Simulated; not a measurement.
# The cost of calculations on HSe2O

HSe2O has 4 atoms, and is taken here with a charge of −1 and with spin multiplicity 1. A run at the CCSD(T)/def2-TZVPPD level (171 basis functions) took 1.9 min, on 2 threads of an Arm Neoverse V2. Every run below took under five minutes.

Neighbour distances: Se–Se 2.43 Å, Se–O 1.69 Å, Se–H 1.48 Å. Single points, run with an electronic-structure code. Settings: def2-TZVPPD (171 functions). Each one ran with 2 threads of an Arm Neoverse V2.
- PBE-D4: 3.3 s; energy −4878.22463 hartree
- r²SCAN-D4: 6.0 s; energy −4878.94983 hartree
- B3LYP-D4: 5.0 s; energy −4879.08552 hartree
- PBE0-D4: 4.4 s; energy −4878.35963 hartree, HOMO–LUMO gap 3.05 eV
- ωB97M-V: 15 s; energy −4878.71034 hartree
- CCSD(T) (19 frozen orbitals): 1.9 min; energy −4876.00952 hartree, correlation energy −0.84867 hartree

At the same numerical settings on the same kind of machine, r²SCAN-D4 took about 1.8 times as long as PBE-D4, ωB97M-V about 4.6 times and CCSD(T) about 35 times.

The CCSD(T) run was launched with `dft run in.yaml --threads 2 --pin off --events-out ev --progress --plain --max-ram 4352MiB`.

Times are wall-clock times, each measured once on a shared host, where other jobs can slow it. The times of the program are those of a development build of December 2026. Unless noted, its times include a search for a lower state from other starts. The results hold for the settings shown, and need not be converged.
